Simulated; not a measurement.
# The cost of calculations on CH7N2Y

CH7N2Y has 11 atoms, and is taken here as neutral and with spin multiplicity 3, which need not be its ground state. A run at the CCSD(T)/def2-SVP level (108 basis functions) finished in 51 s, on 2 threads of an Intel Xeon Platinum 8259CL (Cascade Lake).

Neighbour distances: Y–N 2.12 Å, Y–C 3.06 Å, N–H 1.02 Å, C–H 1.09 Å. Single points, computed with an electronic-structure code. Settings: unrestricted; core potential. Each one ran with 2 threads of an Intel Xeon Platinum 8259CL (Cascade Lake).

| Method | Basis | Energy (hartree) | Correlation energy (hartree) | Wall time | Notes |
| --- | --- | --- | --- | --- | --- |
| MP2 | def2-TZVPP (247 functions) | −189.63893 | −0.84504 | 14 s | 3 frozen orbitals |
| CCSD(T) | def2-SVP (108 functions) | −189.31272 | −0.71454 | 51 s | 3 frozen orbitals |

No cost ratio is given, since the runs differ in settings.

Another geometry was used too. Neighbour distances: Y–N 2.14 Å, Y–C 2.38 Å, N–H 1.02 Å, C–H 1.11 Å. Single point, run with an electronic-structure code. Settings: def2-TZVPD (214 functions); unrestricted; core potential. PBE0 took 50 s on 2 threads of an Intel Xeon Platinum 8259CL (Cascade Lake). Result: energy −189.94582 hartree.

The CCSD(T)/def2-SVP run was launched with `dft run input.yaml --threads 2 --pin off --max-ram 5220MiB --events-out events.jsonl --progress --plain --runs-dir runs`.

Times are wall-clock times, each measured once on a shared host, where other jobs can slow it. The program was a development build of December 2026, and later builds may differ in speed. Unless noted, its times include a search for a lower state from other starts. The results hold for the settings shown, and need not be converged.
